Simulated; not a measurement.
# The cost of calculations on C2H9AlGe

C2H9AlGe (SMILES [CH3][GeH2][CH2][AlH2]) has 13 atoms, and is taken here as neutral and with spin multiplicity 1. A geometry optimisation at the PBE0-D4/def2-TZVP level (201 basis functions) took 3.3 min, on 4 threads of an Arm Neoverse V1. Every run below took under five minutes.

Neighbour distances at the start include: Ge–C 1.97 Å, Al–C 1.97 Å, Ge–H 1.56 Å, Al–H 1.61 Å. Geometry optimisation, run with an electronic-structure code. Settings: def2-TZVP (201 functions). PBE0-D4 took 3.3 min on 4 threads of an Arm Neoverse V1. Result: energy −2400.61124 hartree, dipole 2.18 D.

Neighbour distances at the start include: Ge–C 1.89 to 1.92 Å, Al–C 2.01 Å, Ge–H 1.54 to 1.56 Å, Al–H 1.54 to 1.71 Å. Geometry optimisation, computed with an electronic-structure code. Settings: def2-SVP (123 functions). PBE-D4 took 7.5 s on 4 threads of an Arm Neoverse V1. Result: energy −2400.06966 hartree, dipole 0.73 D.

The PBE0-D4/def2-TZVP run was launched with `dft run in.yaml --threads 4 --pin off --events-out ev --progress --plain --max-ram 10444MiB`.

Each time is the wall time of a single run on a host shared with other jobs, which makes it rough. The program was a development build of December 2026, and later builds may differ in speed. Unless noted, its times include a search for a lower state from other starts. The results hold for the settings shown, and need not be converged.
